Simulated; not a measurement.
C5H4ClPS at 3 levels of theory: results, times and hardware

C5H4ClPS (SMILES Sc1cc(Cl)ccp1) has 12 atoms, and is taken here as neutral and with spin multiplicity 1. A run at the CCSD(T)/def2-SVP level (144 basis functions) took 65 s, on 2 threads of an Arm Neoverse V1. Every run below took under five minutes.

Neighbour distances include: C–Cl 1.75 Å, C–S 1.77 Å, C–P 1.75 to 1.78 Å, C–C 1.40 to 1.41 Å. Single points, computed with an electronic-structure code. Each run used 2 threads of an Arm Neoverse V1.

Method   Basis                       Energy (hartree)  Correlation energy (hartree)  Wall time  Notes
MP2      def2-TZVPP (337 functions)  −1390.80941       −1.30120                      35 s       20 frozen orbitals
CCSD(T)  def2-SVP (144 functions)    −1390.01849       −1.13562                      65 s       20 frozen orbitals

No ratio is drawn from the two times, since the runs differ in settings.

Another geometry was used too. Neighbour distances include: C–Cl 1.73 Å, C–S 1.77 Å, C–P 1.73 to 1.76 Å, C–C 1.38 to 1.39 Å. Single point, run with an electronic-structure code. Settings: def2-SVP (144 functions); no search from other starts. r²SCAN-D4 took 5.7 s on 2 threads of an Arm Neoverse V1. Result: energy −1391.96637 hartree, HOMO–LUMO gap 3.37 eV.

The CCSD(T)/def2-SVP run was launched with:
    dft run input.yaml --threads 2 --pin off --max-ram 5220MiB --events-out events.jsonl --progress --plain --runs-dir runs

Each time is the wall time of a single run on a shared host, where other jobs can slow it. The times of the program are those of a development build of December 2026. Unless noted, its times include a search for a lower state from other starts. Results belong to these settings; their convergence is not shown here.
